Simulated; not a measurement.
# How long does r²SCAN take for CoSn8O16?

The system is a supercell of composition CoSn8O16. A run at the r²SCAN level (25 atoms, 1×1×1 shifted k mesh) finished in 5.0 s, on 8 threads of an Intel Xeon 6975P-C (Granite Rapids). Every run below took under ten seconds.

Cell: 25 atoms, edges of 6.827, 6.827 and 6.476 Å, angles of 90°, 12.07 Å³ per atom. Single points with forces, run with an electronic-structure code. Settings: a 1×1×1 shifted k mesh; spin-polarised; total moment held. Each one ran with 8 threads of an Intel Xeon 6975P-C (Granite Rapids).
- LDA (plane waves to 420 eV with PAW (an earlier set)): 2.3 s; gap 0.28 eV, largest force 0.592 eV/Å, net moment 1.00 μB
- PBE (plane waves to 550 eV with PAW (an earlier set)): 3.3 s; gap 0.29 eV, largest force 0.017 eV/Å, net moment 1.00 μB
- r²SCAN (plane waves to 500 eV with PAW (an earlier set)): 5.0 s; gap 0.27 eV, net moment 1.00 μB

No ratio to PBE is drawn for r²SCAN, since the runs differ in settings.

The r²SCAN run was launched with `dft run input.yaml --threads 8 --pin off --max-ram 18841MiB --backend cpu --events-out ev --progress --plain --runs-dir out`.

Times are wall-clock times, each measured once on a host shared with other jobs, which makes it rough. The program was a development build of December 2026, and later builds may differ in speed. With spin, its times can include a search for a lower state. Gaps lie between the cell's highest filled and lowest empty level on the k mesh. The 1×1×1 mesh is coarse, and a denser one would cost more. Some runs may not have reached the lowest state. Results belong to these settings; their convergence is not shown here.
